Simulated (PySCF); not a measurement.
The cost of calculations on C6H8O2S

C6H8O2S (SMILES CS(=O)C1CC=CC1=O) has 17 atoms, and is taken here as neutral and with spin multiplicity 1. An NMR calculation at the PBE0/pcSseg-1 level (200 basis functions) finished in 49 s in PySCF, on 1 thread of an Arm Neoverse V1. Every run below took under five minutes.

Neighbour distances include: S–O 1.46 Å, C–S 1.84 to 1.90 Å, C–O 1.21 Å, C–C 1.33 to 1.53 Å. NMR calculations, computed with PySCF 2.14.0 (with in-house routines). Settings: pcSseg-1 (200 functions); density fitting. Hardware for each run: 1 thread of an Arm Neoverse V1.

Method  Mean C shielding (ppm)  Mean H shielding (ppm)  HOMO–LUMO gap (eV)  Wall time  Notes
OLYP    76.3                    27.88                   2.72                62 s       also fields on a grid
PBE0    75.7                    27.80                   4.93                49 s       also field gradients and a triplet excitation

No ratio is drawn from the two times, since the runs differ in settings.

Each time is the wall time of a single run on a shared host, where other jobs can slow it. Results belong to these settings; their convergence is not shown here.
